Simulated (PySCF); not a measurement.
# C2H7N2 at 5 levels of theory: results, times and hardware

C2H7N2 (SMILES [NH]CCN) has 11 atoms, and is taken here as neutral and with spin multiplicity 2. A run at the B3LYP-D3(BJ)/def2-TZVP level (166 basis functions) took 9.1 s in PySCF, on 1 thread of an Arm Neoverse V1.

Neighbour distances: C–N 1.42 to 1.45 Å, C–C 1.54 Å, N–H 1.01 to 1.03 Å, C–H 1.10 to 1.11 Å. Single points, computed with PySCF 2.14.0 (with in-house routines). Settings: def2-TZVP (166 functions); unrestricted; density fitting. Each run used 1 thread of an Arm Neoverse V1.

| Method | Energy (hartree) | Dipole (D) | Wall time |
| --- | --- | --- | --- |
| PBE-D3(BJ) | −189.68800 | 3.21 | 13 s |
| HF | −188.72532 | 3.08 | 3.8 s |
| B3LYP-D3(BJ) | −189.94433 | 3.16 | 9.1 s |
| HSE06 | −189.71808 | 3.15 | 18 s |
| PBE0-D3(BJ) | −189.70735 | 3.14 | 9.1 s |

At the same numerical settings on the same kind of machine, PBE0-D3(BJ) took about 0.72 times as long as PBE-D3(BJ). A ratio under one can come from fewer iterations or a quieter host.

Times are wall-clock times, each measured once on a shared host, where other jobs can slow it. The results hold for the settings shown, and need not be converged.
